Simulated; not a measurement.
C2H4ClNO at 11 levels of theory: results, times and hardware

C2H4ClNO (SMILES CN=C(O)Cl) has 9 atoms, and is taken here as neutral and with spin multiplicity 1. A run at the CCSD(T)/def2-TZVPP level (222 basis functions) needed 3.2 min, on 2 threads of an Arm Neoverse V2. Every run below took under five minutes.

Neighbour distances include: C–Cl 1.74 Å, C–O 1.34 Å, C–N 1.24 to 1.43 Å, O–H 0.97 Å. Single points, run with an electronic-structure code. Hardware for each run: 2 threads of an Arm Neoverse V2.

Method     Basis                       Energy (hartree)  Correlation energy (hartree)  HOMO–LUMO gap (eV)  Dipole (D)  Wall time  Notes
LDA        def2-TZVPP (222 functions)  −665.70748        –                             5.77                –           1.8 s
revPBE-D4  def2-TZVPP (222 functions)  −668.76654        –                             5.88                –           3.0 s
B97M-V     def2-TZVPP (222 functions)  −668.73672        –                             6.55                –           13 s
r²SCAN-D4  def2-TZVPP (222 functions)  −668.74671        –                             6.34                1.21        7.5 s      also forces
HSE06-D4   def2-TZVPP (222 functions)  −668.48744        –                             7.46                –           4.7 s
PBE0-D4    def2-TZVPP (222 functions)  −668.50586        –                             8.25                –           4.3 s
ωB97X-V    def2-TZVPP (222 functions)  −668.75096        –                             12.94               –           11 s
PBE-QIDH   def2-TZVPP (222 functions)  −668.38316        –                             –                   –           8.5 s      9 frozen orbitals
MP2        def2-QZVPP (418 functions)  −668.01561        −1.03494                      –                   –           30 s       9 frozen orbitals
RPA@PBE    def2-TZVPP (222 functions)  −668.41635        −1.51727                      –                   –           7.5 s      9 frozen orbitals
CCSD(T)    def2-TZVPP (222 functions)  −667.99256        −1.03406                      –                   –           3.2 min    9 frozen orbitals

At the same numerical settings on the same kind of machine, PBE-QIDH/def2-TZVPP took about 4.7 times as long as LDA/def2-TZVPP, RPA@PBE/def2-TZVPP about 4.2 times and CCSD(T)/def2-TZVPP about 110 times. No ratio to LDA/def2-TZVPP is drawn for r²SCAN-D4/def2-TZVPP or MP2/def2-QZVPP, since the runs differ in settings.

The CCSD(T)/def2-TZVPP run was launched with:
    dft run in.yaml --threads 2 --pin off --events-out ev --progress --plain --max-ram 4352MiB

Each time is the wall time of a single run on a host shared with other jobs, which makes it rough. The times of the program are those of a development build of December 2026. Unless noted, its times include a search for a lower state from other starts. Results belong to these settings; their convergence is not shown here.
